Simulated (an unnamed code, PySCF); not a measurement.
# Timings for AlSiH5O4: PBE, CCSD(T) and more

AlSiH5O4 (SMILES O[Si](O)(O)[O][AlH2]) has 11 atoms, and is taken here as neutral and with spin multiplicity 1. A run at the CCSD(T)/def2-TZVPP level (278 basis functions) finished in 8.5 min in the unnamed code, on 4 threads of an AMD EPYC.

Neighbour distances: Si–O 1.61 to 1.64 Å, Al–O 1.69 Å, Al–H 1.58 Å, O–H 0.96 Å. Single points, computed with the unnamed code. Hardware for each run: 4 threads of an AMD EPYC.

| Method | Basis | Energy (hartree) | Correlation energy (hartree) | HOMO–LUMO gap (eV) | Dipole (D) | Wall time | Notes |
| --- | --- | --- | --- | --- | --- | --- | --- |
| LDA | def2-TZVPP (278 functions) | −831.87929 | – | 4.90 | – | 2.4 s |  |
| revPBE-D4 | def2-TZVPP (278 functions) | −836.04505 | – | 5.11 | – | 3.7 s |  |
| B97M-V | def2-TZVPP (278 functions) | −836.03668 | – | 5.59 | – | 12 s |  |
| r²SCAN-D4 | def2-TZVPP (278 functions) | −836.06048 | – | 5.78 | 1.11 | 8.0 s | also forces |
| CAM-B3LYP-D4 | def2-TZVPP (278 functions) | −836.19091 | – | 9.55 | – | 11 s |  |
| HSE06-D4 | def2-TZVPP (278 functions) | −835.67256 | – | 6.45 | – | 9.5 s |  |
| PBE0-D4 | def2-TZVPP (278 functions) | −835.69896 | – | 7.22 | – | 7.0 s |  |
| B2PLYP | def2-TZVPP (278 functions) | −835.83511 | – | – | – | 16 s | 14 frozen orbitals |
| MP2 | pcseg-2 (258 functions) | −834.76992 | −1.12322 | – | – | 11 s | 14 frozen orbitals; no search from other starts; density fitting; also forces |
| RPA@PBE | def2-TZVPP (278 functions) | −835.37210 | −1.78161 | – | – | 14 s | 14 frozen orbitals |
| CCSD(T) | def2-TZVPP (278 functions) | −834.87254 | −1.20624 | – | – | 8.5 min | 14 frozen orbitals |

With matching settings and hardware, B2PLYP/def2-TZVPP took about 6.6 times as long as LDA/def2-TZVPP, RPA@PBE/def2-TZVPP about 5.7 times and CCSD(T)/def2-TZVPP about 220 times. No ratio to LDA/def2-TZVPP is drawn for r²SCAN-D4/def2-TZVPP or MP2/pcseg-2, since the runs differ in settings.

Neighbour distances: Si–O 1.61 to 1.64 Å, Al–O 1.69 Å, Al–H 1.58 Å, O–H 0.96 Å. Single points, run with PySCF 2.14.0. Settings: density fitting. Each run used 2 threads of an Intel Xeon 6975P-C (Granite Rapids).

| Method | Basis | Energy (hartree) | Correlation energy (hartree) | HOMO–LUMO gap (eV) | Dipole (D) | Notes |
| --- | --- | --- | --- | --- | --- | --- |
| PBE-D4 | def2-TZVPP (278 functions) | −835.64495 | – | 5.05 | 1.08 |  |
| r²SCAN-D4 | def2-TZVPP (278 functions) | −836.06060 | – | 5.77 | 1.12 |  |
| ωB97M-V | def2-TZVPP (278 functions) | −836.13706 | – | 11.05 | 1.10 |  |
| B2PLYP | def2-TZVPP (278 functions) | −835.83506 | – | – | – | 14 frozen orbitals |
| MP2 | def2-TZVPP (278 functions) | −834.80898 | −1.14281 | – | – | 14 frozen orbitals |
| CCSD(T) | def2-TZVP (228 functions) | −834.85114 | −1.19026 | – | – | 14 frozen orbitals |

The CCSD(T)/def2-TZVPP run was launched with `dft run in.yaml --threads 4 --pin off --events-out ev --progress --plain --max-ram 10444MiB`.

Times are wall-clock times, each measured once on a shared host, where other jobs can slow it. The times of the unnamed code are those of a development build of December 2026. Unless noted, its times include a search for a lower state from other starts. Results belong to these settings; their convergence is not shown here.
